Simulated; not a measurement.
How long does r²SCAN take for Rb2KCO3F?

The system is a crystal of composition Rb2KCO3F. A run at the r²SCAN level (16 atoms, 4×4×4 k mesh) took 65 s, on 1 thread of an Intel Xeon 6975P-C (Granite Rapids). Every run below took under five minutes.

Cell: 16 atoms, space group C2, edges of 7.326, 7.326 and 7.252 Å, angles of 115.5°, 115.5° and 64.1°, 18.85 Å³ per atom. Single points with forces, stress, populations and field gradients, run with an electronic-structure code. Settings: a 4×4×4 k mesh; no spin polarisation. Each one ran with 1 thread of an Intel Xeon 6975P-C (Granite Rapids).

Method  Basis        Gap (eV)  Pressure (GPa)  Largest force (eV/Å)  Wall time
PBE     PAW, 420 eV  3.53      0.0             0.118                 33 s
r²SCAN  PAW, 500 eV  4.10      −2.3            0.612                 65 s

No cost ratio is given, since the runs differ in settings.

The r²SCAN run was launched with:
    dft run input.yaml --threads 1 --pin off --max-ram 2560MiB --backend cpu --events-out ev --progress --plain --runs-dir out

Times are wall-clock times, each measured once on a host shared with other jobs, which makes it rough. The program was a development build of December 2026, and later builds may differ in speed. Gaps are read on the k mesh, which can miss the band edges. Results belong to these settings; their convergence is not shown here.
